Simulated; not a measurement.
# Timings for C2H8AlGa: r²SCAN and PBE0

C2H8AlGa (SMILES [CH3][GaH][CH2][AlH2]) has 12 atoms, and is taken here as neutral and with spin multiplicity 3, which need not be its ground state. A run at the PBE0/def2-TZVPD level (243 basis functions) took 45 s, on 2 threads of an Intel Xeon Platinum 8375C (Ice Lake). Every run below took under a minute.

Neighbour distances include: Ga–C 1.98 to 1.99 Å, Al–C 1.95 Å, Ga–H 1.59 Å, Al–H 1.59 Å. Single point, computed with an electronic-structure code. Settings: def2-TZVPD (243 functions); unrestricted. PBE0 took 45 s on 2 threads of an Intel Xeon Platinum 8375C (Ice Lake). Result: energy −2247.70192 hartree.

Another geometry was used too. Neighbour distances include: Ga–C 2.04 to 2.05 Å, Al–C 1.98 Å, Ga–H 1.60 Å, Al–H 1.55 to 1.56 Å. Single point, computed with an electronic-structure code. Settings: def2-SVP (118 functions); unrestricted; no search from other starts. r²SCAN-D4 took 4.5 s on 2 threads of an Intel Xeon Platinum 8375C (Ice Lake). Result: energy −2247.67160 hartree.

The PBE0/def2-TZVPD run was launched with `dft run input.yaml --threads 2 --pin off --max-ram 4350MiB --events-out events.jsonl --progress --plain --runs-dir runs`.

Each time is the wall time of a single run on a shared host, where other jobs can slow it. The times of the program are those of a development build of December 2026. Unless noted, its times include a search for a lower state from other starts. Results belong to these settings; their convergence is not shown here.
